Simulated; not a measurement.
# The cost of calculations on CH3Al2Si

CH3Al2Si (SMILES [AlH][C]#[Si][AlH2]) has 7 atoms, and is taken here as neutral and with spin multiplicity 2. A run at the r²SCAN-D4/def2-SVP level (83 basis functions) took 3.6 s, on 1 thread of an Intel Xeon 6975P-C (Granite Rapids).

Neighbour distances: Al–Si 2.40 Å, Si–C 1.77 Å, Al–C 1.90 Å, Al–H 1.58 to 1.64 Å. Single points, run with an electronic-structure code. Settings: unrestricted. Each run used 1 thread of an Intel Xeon 6975P-C (Granite Rapids).

| Method | Basis | Energy (hartree) | Wall time | Notes |
| --- | --- | --- | --- | --- |
| r²SCAN-D4 | def2-SVP (83 functions) | −813.70163 | 3.6 s | no search from other starts |
| HF | STO-3G (35 functions) | −802.49504 | 1.2 s |  |

No cost ratio is given, since the runs differ in settings. ⟨S²⟩ of the unrestricted determinant reaches 1.94, against 0.75 for a pure spin state.

The r²SCAN-D4/def2-SVP run was launched with `dft run input.yaml --threads 1 --pin off --max-ram 2610MiB --events-out events.jsonl --progress --plain --runs-dir runs`.

Times are wall-clock times, each measured once on a host shared with other jobs, which makes it rough. The times of the program are those of a development build of December 2026. Unless noted, its times include a search for a lower state from other starts. Results belong to these settings; their convergence is not shown here.
